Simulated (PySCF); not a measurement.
# How long does PBE0 take for H3ClF4?

H3ClF4 (SMILES F.F.F.FCl) has 8 atoms, and is taken here as neutral and with spin multiplicity 1. An NMR calculation at the PBE0/pcSseg-2 level (229 basis functions) needed 18 s in PySCF, on 1 thread of an Arm Neoverse V2. Every run below took under a minute.

Neighbour distances: Cl–F 1.69 Å, F–H 0.94 to 0.95 Å. No bond of normal length joins ClF, HF, HF and HF, which come within 1.64 Å. TDDFT calculation with polarisability, computed with PySCF 2.14.0 (with in-house routines). Settings: def2-SVPD (143 functions); density fitting. CAM-B3LYP (6 singlets and 2 triplets) took 11 s on 1 thread of an Arm Neoverse V2. Result: lowest singlet excitation 4.01 eV, HOMO–LUMO gap 8.99 eV.

The geometry is the same as above. NMR calculation with field gradients, run with PySCF 2.14.0 (with in-house routines). Settings: pcSseg-2 (229 functions); density fitting. PBE0 took 18 s on 1 thread of an Arm Neoverse V2. Result: mean H shielding 24.18 ppm, HOMO–LUMO gap 6.33 eV.

Times are wall-clock times, each measured once on a shared host, where other jobs can slow it. Results belong to these settings; their convergence is not shown here.
